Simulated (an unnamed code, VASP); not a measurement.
# Zn2Sb at 2 levels of theory: results, times and hardware

The system is a crystal of composition Zn2Sb. A relaxation of cell and atoms at the r²SCAN level (6 atoms, 8×8×6 k mesh) took 6.6 min in the unnamed code, on 1 thread of an Arm Neoverse V2.

Starting cell: 6 atoms, space group P4/nmm, edges of 4.417, 4.417 and 6.265 Å, angles of 90°, 20.37 Å³ per atom. Relaxation of cell and atoms, computed with the unnamed code. Settings: plane waves to 500 eV with PAW; an 8×8×6 k mesh; no spin polarisation. r²SCAN took 6.6 min on 1 thread of an Arm Neoverse V2. Result: relaxed volume 20.28 Å³/atom, no gap.

Starting cell: 6 atoms, space group P4/nmm, edges of 4.602, 4.602 and 6.073 Å, angles of 90°, 21.43 Å³ per atom. Relaxation of cell and atoms, computed with VASP 6.6.1. Settings: plane waves to 600 eV with PAW (Sb, Zn); an 8×8×6 k mesh; no spin polarisation; PBE with 1 MPI rank on an AMD EPYC (Zen 5). Result: relaxed volume 22.15 Å³/atom, no gap.

The r²SCAN run was launched with `dft run input.yaml --threads 1 --pin off --max-ram 2560MiB --backend cpu --events-out ev --progress --plain --runs-dir out`.

Each time is the wall time of a single run on a shared host, where other jobs can slow it. The unnamed code was a development build of December 2026, and later builds may differ in speed. Results belong to these settings; their convergence is not shown here.
